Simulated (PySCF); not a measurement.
# C7H9B: results and run times by method

C7H9B (SMILES CC#CC#CB(C)C) has 17 atoms, and is taken here as neutral and with spin multiplicity 1. A TDDFT calculation at the PBE0/def2-SVPD level (232 basis functions) needed 33 s in PySCF, on 1 thread of an Arm Neoverse V2. Every run below took under a minute.

Neighbour distances: C–C 1.21 to 1.44 Å, B–C 1.50 to 1.58 Å, C–H 1.09 Å. TDDFT calculations with polarisability, run with PySCF 2.14.0 (with in-house routines). Settings: density fitting. Each run used 1 thread of an Arm Neoverse V2.

| Method | Basis | Lowest singlet excitation (eV) | HOMO–LUMO gap (eV) | Wall time | Notes |
| --- | --- | --- | --- | --- | --- |
| PBE0 | def2-SVPD (232 functions) | 3.39 | 5.00 | 33 s | 6 singlets and 2 triplets |
| ωB97X-D | cc-pVDZ (157 functions) | 3.51 | 8.44 | 16 s | 1 singlet |

No cost ratio is given, since the runs differ in settings.

Each time is the wall time of a single run on a shared host, where other jobs can slow it. The results hold for the settings shown, and need not be converged.
